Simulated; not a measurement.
# AuGe2: results and run times by method

AuGe2 has 3 atoms, and is taken here with a charge of +1 and with spin multiplicity 5, which need not be its ground state. A run at the RPA@PBE/def2-TZVP level (136 basis functions) needed 4.3 s, on 4 threads of an Arm Neoverse V1, building on an earlier run.

Neighbour distances: Au–Ge 2.47 Å. Single points, computed with an electronic-structure code. Settings: def2-TZVP (136 functions); unrestricted; no search from other starts; core potential; started from an earlier run. Each one ran with 4 threads of an Arm Neoverse V1.

| Method | Energy (hartree) | Correlation energy (hartree) | Wall time | Notes |
| --- | --- | --- | --- | --- |
| LDA | −4282.87957 | – | 1.4 s |  |
| PBE-D4 | −4288.81581 | – | 2.7 s |  |
| B97M-V | −4288.58465 | – | 13 s |  |
| r²SCAN-D4 | −4289.42355 | – | 7.0 s |  |
| LC-ωPBE | −4288.81104 | – | 9.5 s |  |
| PBE0-D4 | −4288.86220 | – | 5.5 s |  |
| ωB97M-V | −4289.06594 | – | 25 s |  |
| RPA@PBE | −4286.31116 | −1.16670 | 4.3 s | 18 frozen orbitals |

No ratio to PBE-D4 is drawn for the higher levels, because of a start from an earlier run.

The RPA@PBE run was launched with `dft run in.yaml --threads 4 --pin off --events-out ev --progress --plain --max-ram 3916MiB`.

Each time is the wall time of a single run on a host shared with other jobs, which makes it rough. The times of the program are those of a development build of December 2026. The results hold for the settings shown, and need not be converged.
